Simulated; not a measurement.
What PBE and CCSD(T) cost for LiBH2TeS

LiBH2TeS has 6 atoms, and is taken here as neutral and with spin multiplicity 1. A run at the CCSD(T)/def2-TZVPP level (170 basis functions) needed 87 s, on 2 threads of an Arm Neoverse V1. Every run below took under five minutes.

Neighbour distances include: Te–S 2.36 Å, B–Te 2.08 Å, Li–Te 2.81 Å, Li–S 2.20 Å. Single points, computed with an electronic-structure code. Settings: def2-TZVPP (170 functions); core potential. Hardware for each run: 2 threads of an Arm Neoverse V1.

Method     Energy (hartree)  Correlation energy (hartree)  HOMO–LUMO gap (eV)  Wall time  Notes
PBE-D4     −699.63754        –                             –                   3.3 s
r²SCAN-D4  −699.93206        –                             –                   7.0 s
B3LYP-D4   −700.00337        –                             –                   3.4 s
PBE0-D4    −699.69525        –                             3.76                5.5 s
ωB97M-V    −699.79712        –                             –                   14 s
CCSD(T)    −698.73237        −0.82433                      –                   87 s       10 frozen orbitals

On like hardware and at like settings, r²SCAN-D4 took about 2.1 times as long as PBE-D4, ωB97M-V about 4.2 times and CCSD(T) about 26 times.

The CCSD(T) run was launched with:
    dft run in.yaml --threads 2 --pin off --events-out ev --progress --plain --max-ram 4352MiB

Times are wall-clock times, each measured once on a host shared with other jobs, which makes it rough. The times of the program are those of a development build of December 2026. Unless noted, its times include a search for a lower state from other starts. The results hold for the settings shown, and need not be converged.
